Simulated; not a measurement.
# C2H8Cl2O4W at 2 levels of theory: results, times and hardware

C2H8Cl2O4W (SMILES C[O][W]([OH])([OH])([Cl])([Cl])[O]C) has 17 atoms, and is taken here as neutral and with spin multiplicity 3, which need not be its ground state. A run at the PBE0/def2-mTZVP level (238 basis functions) finished in 90 s, on 4 threads of an AMD EPYC 7R13 (Zen 3).

Neighbour distances include: W–Cl 2.38 Å, W–O 1.84 to 1.90 Å, C–O 1.40 Å, O–H 0.96 Å. Single points with forces, run with an electronic-structure code. Settings: unrestricted; core potential.

| Method | Basis | Energy (hartree) | Dipole (D) | Wall time | Hardware | Notes |
| --- | --- | --- | --- | --- | --- | --- |
| r²SCAN | def2-TZVPD (441 functions) | −1369.52538 | 2.20 | 8.0 s | 1 × NVIDIA H100 + 4 threads, AMD EPYC 7R13 (Zen 3) | no search from other starts |
| PBE0 | def2-mTZVP (238 functions) | −1371.62935 | 1.58 | 90 s | 4 threads, AMD EPYC 7R13 (Zen 3) | scalar-relativistic |

No cost ratio is given, since the runs differ in hardware and settings.

The PBE0/def2-mTZVP run was launched with `dft run in.yaml --threads 4 --pin off --events-out ev --progress --plain --max-ram 46080MiB --backend cpu`.

Times are wall-clock times, each measured once on a shared host, where other jobs can slow it. Other jobs may have used the GPU too. The times of the program are those of a development build of December 2026. Unless noted, its times include a search for a lower state from other starts. The results hold for the settings shown, and need not be converged.
